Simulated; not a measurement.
# CH5BF2S at 12 levels of theory: results, times and hardware

CH5BF2S has 10 atoms, and is taken here as neutral and with spin multiplicity 1. A run at the CCSD(T)/def2-TZVPP level (236 basis functions) finished in 2.4 min, on 4 threads of an Intel Xeon at 2.5 GHz.

Neighbour distances: B–S 1.80 Å, B–F 1.32 Å, S–H 1.34 Å, C–H 1.09 Å. No bond of normal length joins BHSF2 and CH4, which come within 2.98 Å. The geometry need not be a minimum. Single points, run with an electronic-structure code. Each one ran with 4 threads of an Intel Xeon at 2.5 GHz.

| Method | Basis | Energy (hartree) | Correlation energy (hartree) | HOMO–LUMO gap (eV) | Wall time | Notes |
| --- | --- | --- | --- | --- | --- | --- |
| BLYP-D4 | def2-TZVPP (236 functions) | −664.07955 | – | – | 3.4 s |  |
| PBE-D4 | def2-TZVPP (236 functions) | −663.66316 | – | – | 3.3 s |  |
| B97M-V | def2-TZVPP (236 functions) | −663.96590 | – | – | 11 s |  |
| r²SCAN-D4 | def2-TZVPP (236 functions) | −663.97405 | – | – | 5.5 s |  |
| HF | STO-3G (34 functions) | −654.07709 | – | – | 0.25 s |  |
| B3LYP-D4 | def2-TZVPP (236 functions) | −664.16317 | – | – | 3.9 s |  |
| PBE0-D4 | def2-TZVPP (236 functions) | −663.71044 | – | 8.56 | 4.9 s |  |
| ωB97M-V | def2-TZVPP (236 functions) | −664.01161 | – | – | 10 s |  |
| PBE-QIDH | def2-TZVPP (236 functions) | −663.59155 | – | – | 8.6 s | 9 frozen orbitals |
| MP2 | def2-QZVPP (448 functions) | −663.23112 | −1.04754 | – | 26 s | 9 frozen orbitals |
| RPA@PBE | def2-TZVPP (236 functions) | −663.64908 | −1.54726 | – | 7.5 s | 9 frozen orbitals |
| CCSD(T) | def2-TZVPP (236 functions) | −663.19903 | −1.03877 | – | 2.4 min | 9 frozen orbitals |

At the same numerical settings on the same kind of machine, PBE-QIDH/def2-TZVPP took about 2.6 times as long as PBE-D4/def2-TZVPP, RPA@PBE/def2-TZVPP about 2.3 times and CCSD(T)/def2-TZVPP about 43 times. No ratio to PBE-D4/def2-TZVPP is drawn for MP2/def2-QZVPP, since the runs differ in settings.

The CCSD(T)/def2-TZVPP run was launched with `dft run in.yaml --threads 4 --pin off --events-out ev --progress --plain --max-ram 9574MiB`.

Times are wall-clock times, each measured once on a host shared with other jobs, which makes it rough. The times of the program are those of a development build of December 2026. Unless noted, its times include a search for a lower state from other starts. The results hold for the settings shown, and need not be converged.
